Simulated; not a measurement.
# CH2SSi at 6 levels of theory: results, times and hardware

CH2SSi has 5 atoms, and is taken here as neutral and with spin multiplicity 1. A run at the CCSD(T)/def2-TZVPP level (143 basis functions) took 10 s, on 2 threads of an Arm Neoverse V1. Every run below took under a minute.

Neighbour distances: Si–S 2.41 Å, C–S 1.54 Å, Si–H 1.52 Å. Single points, run with an electronic-structure code. Settings: def2-TZVPP (143 functions). Each run used 2 threads of an Arm Neoverse V1.

| Method | Energy (hartree) | Correlation energy (hartree) | HOMO–LUMO gap (eV) | Wall time | Notes |
| --- | --- | --- | --- | --- | --- |
| PBE-D4 | −726.49993 | – | – | 1.1 s |  |
| r²SCAN-D4 | −726.78061 | – | – | 2.5 s |  |
| B3LYP-D4 | −726.90792 | – | – | 1.4 s |  |
| PBE0-D4 | −726.54687 | – | 3.51 | 1.4 s |  |
| ωB97M-V | −726.80061 | – | – | 4.9 s |  |
| CCSD(T) | −725.85589 | −0.50011 | – | 10 s | 11 frozen orbitals |

On like hardware and at like settings, r²SCAN-D4 took about 2.3 times as long as PBE-D4, ωB97M-V about 4.4 times and CCSD(T) about 9.1 times.

The CCSD(T) run was launched with `dft run in.yaml --threads 2 --pin off --events-out ev --progress --plain --max-ram 4352MiB`.

Each time is the wall time of a single run on a shared host, where other jobs can slow it. The times of the program are those of a development build of December 2026. Unless noted, its times include a search for a lower state from other starts. Results belong to these settings; their convergence is not shown here.
